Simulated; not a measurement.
# The cost of calculations on C4H2

C4H2 (SMILES [C+]#C[C]=C) has 6 atoms, and is taken here with a charge of +1 and with spin multiplicity 2. A run at the CCSD(T)/def2-SVP level (66 basis functions) took 13 s, on 1 thread of an Arm Neoverse V1. Every run below took under a minute.

Neighbour distances: C–C 1.23 to 1.33 Å, C–H 1.10 Å. Single points, run with an electronic-structure code. Settings: unrestricted. Each run used 1 thread of an Arm Neoverse V1.

| Method | Basis | Energy (hartree) | Correlation energy (hartree) | Wall time | Notes |
| --- | --- | --- | --- | --- | --- |
| MP2 | def2-TZVPP (152 functions) | −152.65572 | −0.47507 | 35 s | 4 frozen orbitals |
| CCSD(T) | def2-SVP (66 functions) | −152.48787 | −0.48033 | 13 s | 4 frozen orbitals |

No ratio is drawn from the two times, since the runs differ in settings. ⟨S²⟩ of the unrestricted determinant reaches 1.66, against 0.75 for a pure spin state. The T1 diagnostic reaches 0.069, so coupled cluster is less dependable here than usual.

Another geometry was used too. Neighbour distances: C–C 1.22 to 1.33 Å, C–H 1.09 Å. Single point, run with an electronic-structure code. Settings: def2-SVP (66 functions); unrestricted; no search from other starts. r²SCAN-D4 took 3.3 s on 1 thread of an Arm Neoverse V1. Result: energy −152.83705 hartree.

The CCSD(T)/def2-SVP run was launched with `dft run input.yaml --threads 1 --pin off --max-ram 2610MiB --events-out events.jsonl --progress --plain --runs-dir runs`.

Times are wall-clock times, each measured once on a host shared with other jobs, which makes it rough. The program was a development build of December 2026, and later builds may differ in speed. Unless noted, its times include a search for a lower state from other starts. The results hold for the settings shown, and need not be converged.
